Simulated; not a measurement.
How long does HSE06 take for Na31ZnH32?

The system is a supercell of composition Na31ZnH32 with a charge of +1 per cell. A run at the HSE06 level (64 atoms, 1×1×1 shifted k mesh) needed 2.0 min, on 7 threads of an Arm Neoverse V2. Every run below took under five minutes.

Cell: 64 atoms, edges of 9.586 Å, angles of 90°, 13.76 Å³ per atom. Single point with forces, populations and analysis of states, run with an electronic-structure code. Settings: plane waves to 420 eV with PAW; a 1×1×1 shifted k mesh; no spin polarisation; symmetry off. HSE06 took 2.0 min on 7 threads of an Arm Neoverse V2. Result: largest force 0.123 eV/Å.

At one k point in this cell, the results of HSE06 may be off.

Starting cell: 64 atoms, edges of 9.586 Å, angles of 90°, 13.76 Å³ per atom. Its atoms' positions may differ from those above. Relaxation of the atoms, run with an electronic-structure code. Further output: populations. Settings: plane waves to 420 eV with PAW; a 1×1×1 shifted k mesh; no spin polarisation; symmetry off. PBEsol took 28 s on 7 threads of an Arm Neoverse V2. Result: gap 3.16 eV.

The HSE06 run was launched with:
    dft run in.yaml --threads 7 --pin off --max-ram 13300MiB --runs-dir r --events-out ev --progress --plain

Each time is the wall time of a single run on a shared host, where other jobs can slow it. The times of the program are those of a development build of December 2026. Gaps lie between the cell's highest filled and lowest empty level on the k mesh. The results hold for the settings shown, and need not be converged.
